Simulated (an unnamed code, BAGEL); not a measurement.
# The cost of calculations on CBr4

CBr4 (SMILES BrC(Br)(Br)Br) has 5 atoms, and is taken here as neutral and with spin multiplicity 3, which need not be its ground state. A run at the r²SCAN-D4/def2-SVP level (142 basis functions) took 15 s in the unnamed code, on 2 threads of an Arm Neoverse V2. Every run below took under five minutes.

Neighbour distances: C–Br 1.94 Å. Single point, run with the unnamed code. Settings: def2-SVP (142 functions); unrestricted; no search from other starts. r²SCAN-D4 took 15 s on 2 threads of an Arm Neoverse V2. Result: energy −10333.23421 hartree.

Another geometry was used too. Neighbour distances: C–Br 1.93 Å. Single point, run with BAGEL 1.2.2. Settings: cc-pVDZ (122 functions); unrestricted; density fitting with tzvpp-jkfit. HF took 1.7 min on 1 thread of an Intel Xeon at 2.3 GHz. Result: energy −10327.15422 hartree, dipole 0.38 D.

The r²SCAN-D4/def2-SVP run was launched with `dft run input.yaml --threads 2 --pin off --max-ram 4350MiB --events-out events.jsonl --progress --plain --runs-dir runs`.

Times are wall-clock times, each measured once on a shared host, where other jobs can slow it. The times of the unnamed code are those of a development build of December 2026. The results hold for the settings shown, and need not be converged.
